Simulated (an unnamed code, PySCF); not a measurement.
# What r²SCAN and CCSD(T) cost for C5H3ClO2S

C5H3ClO2S (SMILES O=C(O)c1sccc1Cl) has 12 atoms, and is taken here as neutral and with spin multiplicity 1. A run at the CCSD(T)/def2-SVP level (149 basis functions) took 47 s in the unnamed code, on 4 threads of an Arm Neoverse V1.

Neighbour distances include: C–Cl 1.72 Å, C–S 1.72 to 1.74 Å, C–O 1.21 to 1.35 Å, C–C 1.37 to 1.47 Å. Single points, computed with the unnamed code. Each run used 4 threads of an Arm Neoverse V1.

| Method | Basis | Energy (hartree) | Correlation energy (hartree) | Wall time | Notes |
| --- | --- | --- | --- | --- | --- |
| MP2 | def2-TZVPP (343 functions) | −1199.60446 | −1.60740 | 14 s | 17 frozen orbitals |
| CCSD(T) | def2-SVP (149 functions) | −1198.66584 | −1.36476 | 47 s | 17 frozen orbitals |

No cost ratio is given, since the runs differ in settings.

Another geometry was used too. Neighbour distances include: C–Cl 1.71 Å, C–S 1.71 to 1.73 Å, C–O 1.21 to 1.34 Å, C–C 1.36 to 1.46 Å. NMR calculation, run with PySCF 2.14.0 (with in-house routines). Settings: pcSseg-1 (182 functions); density fitting; PBE0. Result: mean C shielding 42.3 ppm, mean H shielding 24.72 ppm, HOMO–LUMO gap 5.54 eV.

Another geometry was used too. Neighbour distances include: C–Cl 1.70 Å, C–S 1.71 to 1.73 Å, C–O 1.20 to 1.35 Å, C–C 1.36 to 1.46 Å. Single point, run with the unnamed code. Settings: def2-SVP (149 functions); no search from other starts. r²SCAN-D4 took 2.6 s on 4 threads of an Arm Neoverse V1. Result: energy −1200.43163 hartree.

The CCSD(T)/def2-SVP run was launched with `dft run input.yaml --threads 4 --pin off --max-ram 7830MiB --events-out events.jsonl --progress --plain --runs-dir runs`.

Times are wall-clock times, each measured once on a host shared with other jobs, which makes it rough. The times of the unnamed code are those of a development build of December 2026. Unless noted, its times include a search for a lower state from other starts. The results hold for the settings shown, and need not be converged.
